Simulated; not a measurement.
C2H2N: results and run times by method

C2H2N (SMILES C1=[N+]=C1) has 5 atoms, and is taken here with a charge of +1 and with spin multiplicity 3, which need not be its ground state. A run at the PBE0/def2-TZVPD level (129 basis functions) needed 2.7 s, on 1 thread of an Intel Xeon Platinum 8488C (Sapphire Rapids). Every run below took under ten seconds.

Neighbour distances: C–N 1.34 Å, C–C 1.35 Å, C–H 1.09 Å. Single point, computed with an electronic-structure code. Settings: def2-TZVPD (129 functions); unrestricted. PBE0 took 2.7 s on 1 thread of an Intel Xeon Platinum 8488C (Sapphire Rapids). Result: energy −131.49235 hartree.

Another geometry was used too. Neighbour distances: C–N 1.33 Å, C–C 1.37 Å, C–H 1.08 Å. Single point, computed with an electronic-structure code. Settings: def2-SVP (52 functions); unrestricted; no search from other starts. r²SCAN-D4 took 1.1 s on 1 thread of an Intel Xeon Platinum 8488C (Sapphire Rapids). Result: energy −131.42334 hartree.

The PBE0/def2-TZVPD run was launched with:
    dft run input.yaml --threads 1 --pin off --max-ram 2610MiB --events-out events.jsonl --progress --plain --runs-dir runs

Times are wall-clock times, each measured once on a shared host, where other jobs can slow it. The times of the program are those of a development build of December 2026. Unless noted, its times include a search for a lower state from other starts. Results belong to these settings; their convergence is not shown here.
